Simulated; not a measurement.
# CH7Si2Zn: results and run times by method

CH7Si2Zn (SMILES C[SiH2][Zn][SiH2+]) has 11 atoms, and is taken here with a charge of +1 and with spin multiplicity 1. A run at the r²SCAN-D4/def2-SVP level (116 basis functions) needed 1.5 s, on 2 threads of an Intel Xeon 6975P-C (Granite Rapids). Every run below took under ten seconds.

Neighbour distances: Zn–Si 2.43 to 2.77 Å, Si–C 1.91 Å, Si–H 1.46 to 1.48 Å, C–H 1.09 Å. Single points, computed with an electronic-structure code. Hardware for each run: 2 threads of an Intel Xeon 6975P-C (Granite Rapids).

| Method | Basis | Energy (hartree) | HOMO–LUMO gap (eV) | Wall time | Notes |
| --- | --- | --- | --- | --- | --- |
| r²SCAN-D4 | def2-SVP (116 functions) | −2399.80720 | 1.56 | 1.5 s | no search from other starts |
| HF | STO-3G (48 functions) | −2369.75761 | – | 1.1 s |  |

No cost ratio is given, since the runs differ in settings.

The r²SCAN-D4/def2-SVP run was launched with `dft run input.yaml --threads 2 --pin off --max-ram 4350MiB --events-out events.jsonl --progress --plain --runs-dir runs`.

Each time is the wall time of a single run on a shared host, where other jobs can slow it. The times of the program are those of a development build of December 2026. Unless noted, its times include a search for a lower state from other starts. Results belong to these settings; their convergence is not shown here.
